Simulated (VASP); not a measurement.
# How long does r²SCAN take for MoPd?

The system is a crystal of composition MoPd. A run at the r²SCAN level (4 atoms, 11×11×7 k mesh) finished in 5.2 min in VASP, with 1 MPI rank on an Intel Xeon 6975P-C (Granite Rapids).

Starting cell: 4 atoms, space group P6_3/mmc, edges of 4.444, 4.444 and 4.964 Å, angles of 90°, 90° and 120°, 21.22 Å³ per atom. Relaxation of cell and atoms, computed with VASP 6.6.1. Settings: plane waves to 500 eV with PAW (Mo_sv, Pd); a 12×12×10 k mesh; no spin polarisation. PBE took 9.9 min with 1 MPI rank on an Intel Xeon. Result: relaxed volume 21.20 Å³/atom, no gap.

Another cell: 4 atoms, space group P6_3/mmc, edges of 3.612, 3.612 and 4.725 Å, angles of 90°, 90° and 60°, 13.35 Å³ per atom. Single point with forces, stress and populations, computed with VASP 6.6.1. Settings: plane waves to 520 eV with PAW (Mo_sv, Pd); an 11×11×7 k mesh; no spin polarisation. r²SCAN took 5.2 min with 1 MPI rank on an Intel Xeon 6975P-C (Granite Rapids). Result: no gap, pressure 103.0 GPa.

The time of r²SCAN includes a first step with PBE, which took 63 s.

Each step of the r²SCAN run was launched with `mpirun -np 1 vasp_std > vasp.out`.

Times are wall-clock times, each measured once on a host shared with other jobs, which makes it rough. Results belong to these settings; their convergence is not shown here.
